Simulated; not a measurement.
# What PBE and CCSDTQ cost for SiAsH2

SiAsH2 has 4 atoms, and is taken here as neutral and with spin multiplicity 4, which need not be its ground state. A run at the CCSDTQ/cc-pVDZ level (55 basis functions) took 75 s, on one NVIDIA H100 GPU and 2 threads of an AMD EPYC 7R13 (Zen 3). Every run below took under five minutes.

Neighbour distances: Si–As 2.43 Å, As–H 1.53 Å, Si–H 1.50 Å. Single points, computed with an electronic-structure code.

| Method | Basis | Energy (hartree) | Correlation energy (hartree) | Dipole (D) | Wall time | Hardware | Notes |
| --- | --- | --- | --- | --- | --- | --- | --- |
| PBE | cc-pVTZ (105 functions) | −2526.01329 | – | – | 8.5 s | 1 × NVIDIA H100 + 2 threads, AMD EPYC 7R13 (Zen 3) | unrestricted |
| r²SCAN | cc-pVTZ (105 functions) | −2526.46816 | – | 0.52 | 7.5 s | 1 × NVIDIA H100 + 2 threads, AMD EPYC 7R13 (Zen 3) | unrestricted; also forces |
| HF | cc-pVTZ (105 functions) | −2524.27189 | – | – | 1.5 s | 1 thread, AMD EPYC 7R13 (Zen 3) | unrestricted |
| B3LYP | cc-pVTZ (105 functions) | −2526.56265 | – | – | 9.0 s | 1 × NVIDIA H100 + 2 threads, AMD EPYC 7R13 (Zen 3) | unrestricted |
| CAM-B3LYP | cc-pVTZ (105 functions) | −2526.62118 | – | – | 10 s | 1 × NVIDIA H100 + 2 threads, AMD EPYC 7R13 (Zen 3) | unrestricted |
| ωB97M-V | cc-pVTZ (105 functions) | −2526.34120 | – | 0.58 | 12 s | 1 × NVIDIA H100 + 2 threads, AMD EPYC 7R13 (Zen 3) | unrestricted; also forces |
| B2PLYP | cc-pVTZ (105 functions) | −2525.96156 | – | – | 8.0 s | 1 × NVIDIA H100 + 2 threads, AMD EPYC 7R13 (Zen 3) | 19 frozen orbitals; unrestricted |
| RPA@PBE | cc-pVTZ (105 functions) | −2524.64769 | −0.40949 | – | 11 s | 1 × NVIDIA H100 + 2 threads, AMD EPYC 7R13 (Zen 3) | 19 frozen orbitals; unrestricted |
| CCSD(T) | cc-pVTZ (105 functions) | −2524.51205 | −0.24012 | – | 6.0 s | 1 × NVIDIA H100 + 2 threads, AMD EPYC 7R13 (Zen 3) | 19 frozen orbitals; unrestricted; also forces |
| CCSDT(Q) | cc-pVTZ (105 functions) | −2524.51417 | −0.24224 | – | 19 s | 1 × NVIDIA H100 + 2 threads, AMD EPYC 7R13 (Zen 3) | 19 frozen orbitals; unrestricted |
| CCSDTQ | cc-pVDZ (55 functions) | −2524.38310 | −0.20203 | – | 75 s | 1 × NVIDIA H100 + 2 threads, AMD EPYC 7R13 (Zen 3) | 19 frozen orbitals; restricted open-shell |

No ratio to PBE/cc-pVTZ is drawn for the higher levels, because of different settings or searches for a lower state. CCSDT(Q)/cc-pVTZ lies 2.12 millihartree below CCSD(T)/cc-pVTZ.

Another geometry was used too. Neighbour distances: Si–As 2.17 Å, As–H 1.52 Å, Si–H 1.50 Å. Single points, computed with an electronic-structure code. Settings: cc-pVDZ (55 functions); unrestricted. Each one ran with 1 thread of an Arm Neoverse V1.

| Method | Energy (hartree) | Correlation energy (hartree) | Wall time | Notes |
| --- | --- | --- | --- | --- |
| PBE | −2525.91294 | – | 2.0 s |  |
| MP2 | −2524.33907 | −0.17027 | 2.3 s | 14 frozen orbitals |

No ratio is drawn from the two times, since the runs differ in settings.

The CCSDTQ/cc-pVDZ run was launched with `dft run in.yaml --threads 2 --pin off --events-out ev --progress --plain --max-ram 24576MiB --backend cuda --devices 0, --max-vram 18GiB`.

Times are wall-clock times, each measured once on a shared host, where other jobs can slow it. Other jobs may have used the GPU too. The program was a development build of December 2026, and later builds may differ in speed. Unless noted, its times include a search for a lower state from other starts. The results hold for the settings shown, and need not be converged.
